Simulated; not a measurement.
# C2H3BrCuF at 2 levels of theory: results, times and hardware

C2H3BrCuF (SMILES C[C](F)([Cu])Br) has 8 atoms, and is taken here as neutral and with spin multiplicity 1. A run at the r²SCAN-D4/def2-SVP level (120 basis functions) needed 3.3 s, on 2 threads of an Arm Neoverse V1.

Neighbour distances include: C–Br 2.07 Å, Cu–C 2.00 Å, C–F 1.40 Å, C–C 1.53 Å. Single points, run with an electronic-structure code. Each one ran with 2 threads of an Arm Neoverse V1.

| Method | Basis | Energy (hartree) | Wall time | Notes |
| --- | --- | --- | --- | --- |
| r²SCAN-D4 | def2-SVP (120 functions) | −4391.70706 | 3.3 s | no search from other starts |
| HF | STO-3G (54 functions) | −4339.54897 | 6.9 s |  |

No cost ratio is given, since the runs differ in settings.

The r²SCAN-D4/def2-SVP run was launched with `dft run input.yaml --threads 2 --pin off --max-ram 4350MiB --events-out events.jsonl --progress --plain --runs-dir runs`.

Times are wall-clock times, each measured once on a host shared with other jobs, which makes it rough. The program was a development build of December 2026, and later builds may differ in speed. Unless noted, its times include a search for a lower state from other starts. The results hold for the settings shown, and need not be converged.
